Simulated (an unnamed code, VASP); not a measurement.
# HfTeSe4: results and run times by method

The system is a crystal of composition HfTeSe4. A relaxation of cell and atoms at the r²SCAN+rVV10 level (6 atoms, 4×4×6 k mesh) took 2.1 min in the unnamed code, on 2 threads of an Arm Neoverse V2.

Starting cell: 6 atoms, space group Cmmm, edges of 6.428, 6.428 and 3.960 Å, angles of 90°, 90° and 90.1°, 27.27 Å³ per atom. Relaxation of cell and atoms, run with the unnamed code. Settings: plane waves to 500 eV with PAW; a 4×4×6 k mesh; no spin polarisation. r²SCAN+rVV10 took 2.1 min on 2 threads of an Arm Neoverse V2. Result: relaxed volume 27.52 Å³/atom, no gap.

The cell is the same as at the start above. Single point with forces, stress and fields on a grid, computed with VASP 6.6.1. Settings: plane waves to 500 eV with PAW (Hf_pv, Se, Te); a 4×4×6 k mesh; no spin polarisation; PBEsol. Result: no gap, pressure −0.1 GPa, largest force 0.032 eV/Å.

The r²SCAN+rVV10 run was launched with `dft run input.yaml --threads 2 --pin off --max-ram 2211MiB --backend cpu --events-out ev --progress --plain --runs-dir out`.

Times are wall-clock times, each measured once on a host shared with other jobs, which makes it rough. The unnamed code was a development build of December 2026, and later builds may differ in speed. Results belong to these settings; their convergence is not shown here.
